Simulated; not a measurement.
# C6H6BCl at 2 levels of theory: results, times and hardware

C6H6BCl (SMILES C=CC1=CC=CB1Cl) has 14 atoms, and is taken here as neutral and with spin multiplicity 3, which need not be its ground state. A run at the CCSD(T)/def2-SVP level (146 basis functions) took 6.0 min, on 2 threads of an Intel Xeon at 2.5 GHz (Skylake/Cascade Lake). Every run below took under ten minutes.

Neighbour distances: B–Cl 1.78 Å, C–C 1.37 to 1.46 Å, B–C 1.54 to 1.56 Å, C–H 1.09 to 1.10 Å. Single points, run with an electronic-structure code. Settings: unrestricted. Each one ran with 2 threads of an Intel Xeon at 2.5 GHz (Skylake/Cascade Lake).

| Method | Basis | Energy (hartree) | Correlation energy (hartree) | Wall time | Notes |
| --- | --- | --- | --- | --- | --- |
| MP2 | def2-TZVPP (343 functions) | −716.13734 | −1.16485 | 73 s | 12 frozen orbitals |
| CCSD(T) | def2-SVP (146 functions) | −715.59938 | −1.05733 | 6.0 min | 12 frozen orbitals |

No cost ratio is given, since the runs differ in settings. ⟨S²⟩ of the unrestricted determinant reaches 2.27, against 2.00 for a pure spin state.

The CCSD(T)/def2-SVP run was launched with `dft run input.yaml --threads 2 --pin off --max-ram 5220MiB --events-out events.jsonl --progress --plain --runs-dir runs`.

Each time is the wall time of a single run on a shared host, where other jobs can slow it. The program was a development build of December 2026, and later builds may differ in speed. Unless noted, its times include a search for a lower state from other starts. Results belong to these settings; their convergence is not shown here.
